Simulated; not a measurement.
C4H7Br: results and run times by method

C4H7Br (SMILES BrCC1CC1) has 12 atoms, and is taken here as neutral and with spin multiplicity 1. A run at the r²SCAN-D4/def2-SVP level (123 basis functions) needed 4.2 s, on 2 threads of an Intel Xeon at 2.5 GHz (Skylake/Cascade Lake).

Neighbour distances: C–Br 1.97 Å, C–C 1.50 Å, C–H 1.08 to 1.09 Å. Single points, computed with an electronic-structure code. Each one ran with 2 threads of an Intel Xeon at 2.5 GHz (Skylake/Cascade Lake).

Method     Basis                     Energy (hartree)  Wall time  Notes
r²SCAN-D4  def2-SVP (123 functions)  −2730.23464       4.2 s      no search from other starts
HF         STO-3G (45 functions)     −2698.33583       0.75 s

No ratio is drawn from the two times, since the runs differ in settings.

The r²SCAN-D4/def2-SVP run was launched with:
    dft run input.yaml --threads 2 --pin off --max-ram 4350MiB --events-out events.jsonl --progress --plain --runs-dir runs

Times are wall-clock times, each measured once on a shared host, where other jobs can slow it. The program was a development build of December 2026, and later builds may differ in speed. Unless noted, its times include a search for a lower state from other starts. Results belong to these settings; their convergence is not shown here.
